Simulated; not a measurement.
# How long does r²SCAN take for CH3BCl2Ge?

CH3BCl2Ge (SMILES C=[BH-][Ge+]([Cl])[Cl]) has 8 atoms, and is taken here as neutral and with spin multiplicity 1. A run at the r²SCAN-D4/def2-SVP level (111 basis functions) finished in 2.0 s, on 2 threads of an Intel Xeon Platinum 8259CL (Cascade Lake).

Neighbour distances include: Ge–Cl 2.17 Å, B–Ge 2.20 Å, B–C 1.41 Å, C–H 1.08 Å. Single points, run with an electronic-structure code. Each one ran with 2 threads of an Intel Xeon Platinum 8259CL (Cascade Lake).

| Method | Basis | Energy (hartree) | HOMO–LUMO gap (eV) | Wall time | Notes |
| --- | --- | --- | --- | --- | --- |
| r²SCAN-D4 | def2-SVP (111 functions) | −3061.48988 | 2.15 | 2.0 s | no search from other starts |
| HF | STO-3G (49 functions) | −3024.43035 | – | 0.38 s |  |

No cost ratio is given, since the runs differ in settings.

The r²SCAN-D4/def2-SVP run was launched with `dft run input.yaml --threads 2 --pin off --max-ram 4350MiB --events-out events.jsonl --progress --plain --runs-dir runs`.

Each time is the wall time of a single run on a host shared with other jobs, which makes it rough. The times of the program are those of a development build of December 2026. Unless noted, its times include a search for a lower state from other starts. The results hold for the settings shown, and need not be converged.
